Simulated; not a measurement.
# CH6AlNSi: results and run times by method

CH6AlNSi has 10 atoms, and is taken here with a charge of −1 and with spin multiplicity 2. A run at the CAM-B3LYP-D3(BJ)-ATM/aug-cc-pVTZ level (330 basis functions) needed 3.8 min, on 2 threads of an Arm Neoverse V2. Every run below took under five minutes.

Neighbour distances include: Si–N 1.72 Å, Si–C 1.86 Å, Al–C 1.92 Å, C–N 1.51 Å. Single point with forces, computed with an electronic-structure code. Settings: aug-cc-pVTZ (330 functions); unrestricted. CAM-B3LYP-D3(BJ)-ATM took 3.8 min on 2 threads of an Arm Neoverse V2. Result: energy −628.34794 hartree.

Another geometry was used too. Neighbour distances include: Si–N 1.72 Å, Si–C 1.84 Å, Al–C 2.00 Å, C–N 1.46 Å. The geometry need not be a minimum. Single point, run with an electronic-structure code. Settings: aug-cc-pVTZ (330 functions); unrestricted; density fitting. B97M-V took 3.4 min on 2 threads of an Arm Neoverse V2. Result: energy −628.25444 hartree.

The CAM-B3LYP-D3(BJ)-ATM run was launched with `dft run in.yaml --threads 2 --pin off --events-out ev --progress --plain --max-ram 4352MiB`.

Times are wall-clock times, each measured once on a host shared with other jobs, which makes it rough. The program was a development build of December 2026, and later builds may differ in speed. Unless noted, its times include a search for a lower state from other starts. The results hold for the settings shown, and need not be converged.
